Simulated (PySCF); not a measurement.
# What WP04 and PBE0 cost for C8H14O

C8H14O (SMILES CC(C)C12CC1CCO2) has 23 atoms, and is taken here as neutral and with spin multiplicity 1. A run at the PBE0/def2-SVP level (196 basis functions) finished in 17 s in PySCF, on 1 thread of an Arm Neoverse V1. Every run below took under a minute.

Neighbour distances: C–O 1.41 to 1.42 Å, C–C 1.50 to 1.54 Å, C–H 1.08 to 1.10 Å. NMR calculation, run with PySCF 2.14.0 (with in-house routines). Settings: pcSseg-1 (223 functions); density fitting; continuum solvent, cyclohexane. WP04 took 45 s on 1 thread of an Arm Neoverse V1. Result: mean C shielding 137.4 ppm, mean H shielding 30.45 ppm, HOMO–LUMO gap 7.73 eV.

The geometry is the same as above. Single point, computed with PySCF 2.14.0 (with in-house routines). Settings: def2-SVP (196 functions); density fitting; continuum solvent, cyclohexane. PBE0 took 17 s on 1 thread of an Arm Neoverse V1. Result: energy −387.73560 hartree, HOMO–LUMO gap 8.29 eV, dipole 1.44 D.

Times are wall-clock times, each measured once on a shared host, where other jobs can slow it. Results belong to these settings; their convergence is not shown here.
